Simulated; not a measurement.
How long does CCSD(T) take for CH3AlO?

CH3AlO has 6 atoms, and is taken here with a charge of +1 and with spin multiplicity 2. A run at the CCSD(T)/def2-TZVPP level (146 basis functions) took 7.0 s, on 4 threads of an Arm Neoverse V2, building on an earlier run.

Neighbour distances: Al–C 2.15 Å, C–O 1.12 Å, Al–H 1.59 Å. Single points, computed with an electronic-structure code. Settings: unrestricted. Hardware for each run: 4 threads of an Arm Neoverse V2.

Method     Basis                       Energy (hartree)  Correlation energy (hartree)  Wall time  Notes
PBE-D4     def2-TZVP (117 functions)   −356.92881        –                             0.85 s     no search from other starts; started from an earlier run
r²SCAN-D4  def2-TZVP (117 functions)   −357.10401        –                             2.0 s      no search from other starts; started from an earlier run
PBE0-D4    def2-TZVP (117 functions)   −356.94228        –                             4.0 s
CCSD(T)    def2-TZVPP (146 functions)  −356.53679        −0.47743                      7.0 s      7 frozen orbitals; no search from other starts; started from an earlier run

No ratio to PBE-D4/def2-TZVP is drawn for r²SCAN-D4/def2-TZVP, PBE0-D4/def2-TZVP or CCSD(T)/def2-TZVPP, because of different settings or a start from an earlier run.

The CCSD(T)/def2-TZVPP run was launched with:
    dft run in.yaml --threads 4 --pin off --events-out ev --progress --plain --max-ram 3916MiB

Times are wall-clock times, each measured once on a host shared with other jobs, which makes it rough. The times of the program are those of a development build of December 2026. Unless noted, its times include a search for a lower state from other starts. Results belong to these settings; their convergence is not shown here.
